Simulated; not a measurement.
# GaGeSiH6: results and run times by method

GaGeSiH6 has 9 atoms, and is taken here with a charge of +1 and with spin multiplicity 1. A run at the r²SCAN-D4/def2-SVP level (112 basis functions) needed 1.9 s, on 1 thread of an Intel Xeon 6975P-C (Granite Rapids). Every run below took under ten seconds.

Neighbour distances include: Ga–Ge 2.88 Å, Ge–Si 2.52 Å, Ge–H 1.77 Å, Ga–H 1.55 to 1.57 Å. Single points, computed with an electronic-structure code. Each run used 1 thread of an Intel Xeon 6975P-C (Granite Rapids).

| Method | Basis | Energy (hartree) | HOMO–LUMO gap (eV) | Wall time | Notes |
| --- | --- | --- | --- | --- | --- |
| r²SCAN-D4 | def2-SVP (112 functions) | −4293.96074 | 2.24 | 1.9 s | no search from other starts |
| HF | STO-3G (51 functions) | −4241.42353 | – | 0.50 s |  |

No cost ratio is given, since the runs differ in settings.

The r²SCAN-D4/def2-SVP run was launched with `dft run input.yaml --threads 1 --pin off --max-ram 2610MiB --events-out events.jsonl --progress --plain --runs-dir runs`.

Each time is the wall time of a single run on a host shared with other jobs, which makes it rough. The program was a development build of December 2026, and later builds may differ in speed. Unless noted, its times include a search for a lower state from other starts. Results belong to these settings; their convergence is not shown here.
